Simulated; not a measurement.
# The cost of calculations on SnNH4OF

SnNH4OF (SMILES [NH2][SnH]([OH])[F]) has 8 atoms, and is taken here as neutral and with spin multiplicity 1. A run at the CCSD(T)/def2-TZVPP level (199 basis functions) finished in 2.6 min, on 2 threads of an Arm Neoverse V2. Every run below took under five minutes.

Neighbour distances include: Sn–F 1.93 Å, Sn–O 1.95 Å, Sn–N 1.99 Å, Sn–H 1.69 Å. Single points, run with an electronic-structure code. Settings: core potential. Hardware for each run: 2 threads of an Arm Neoverse V2.

| Method | Basis | Energy (hartree) | Correlation energy (hartree) | HOMO–LUMO gap (eV) | Dipole (D) | Wall time | Notes |
| --- | --- | --- | --- | --- | --- | --- | --- |
| BLYP-D4 | def2-TZVPP (199 functions) | −446.60859 | – | 4.65 | – | 2.0 s |  |
| revPBE-D4 | def2-TZVPP (199 functions) | −446.67065 | – | 4.81 | – | 2.0 s |  |
| B97M-V | def2-TZVPP (199 functions) | −446.62306 | – | 5.39 | – | 10 s |  |
| r²SCAN-D4 | def2-TZVPP (199 functions) | −446.66388 | – | 5.43 | 1.27 | 5.5 s | also forces |
| CAM-B3LYP-D4 | def2-TZVPP (199 functions) | −446.61016 | – | 9.65 | – | 3.5 s |  |
| HSE06-D4 | def2-TZVPP (199 functions) | −446.44445 | – | 6.47 | – | 3.4 s |  |
| PBE0-D4 | def2-TZVPP (199 functions) | −446.45669 | – | 7.25 | – | 2.9 s |  |
| B2PLYP | def2-TZVPP (199 functions) | −446.33806 | – | – | – | 6.0 s | 7 frozen orbitals |
| MP2 | def2-QZVPP (373 functions) | −445.91995 | −1.31330 | – | – | 17 s | 7 frozen orbitals |
| RPA@PBE | def2-TZVPP (199 functions) | −446.07783 | −1.54967 | – | – | 6.5 s | 7 frozen orbitals |
| CCSD(T) | def2-TZVPP (199 functions) | −445.66887 | −1.07694 | – | – | 2.6 min | 7 frozen orbitals |

At the same numerical settings on the same kind of machine, B2PLYP/def2-TZVPP took about 2.9 times as long as BLYP-D4/def2-TZVPP, RPA@PBE/def2-TZVPP about 3.2 times and CCSD(T)/def2-TZVPP about 76 times. No ratio to BLYP-D4/def2-TZVPP is drawn for r²SCAN-D4/def2-TZVPP or MP2/def2-QZVPP, since the runs differ in settings.

The CCSD(T)/def2-TZVPP run was launched with `dft run in.yaml --threads 2 --pin off --events-out ev --progress --plain --max-ram 4352MiB`.

Each time is the wall time of a single run on a shared host, where other jobs can slow it. The program was a development build of December 2026, and later builds may differ in speed. Unless noted, its times include a search for a lower state from other starts. The results hold for the settings shown, and need not be converged.
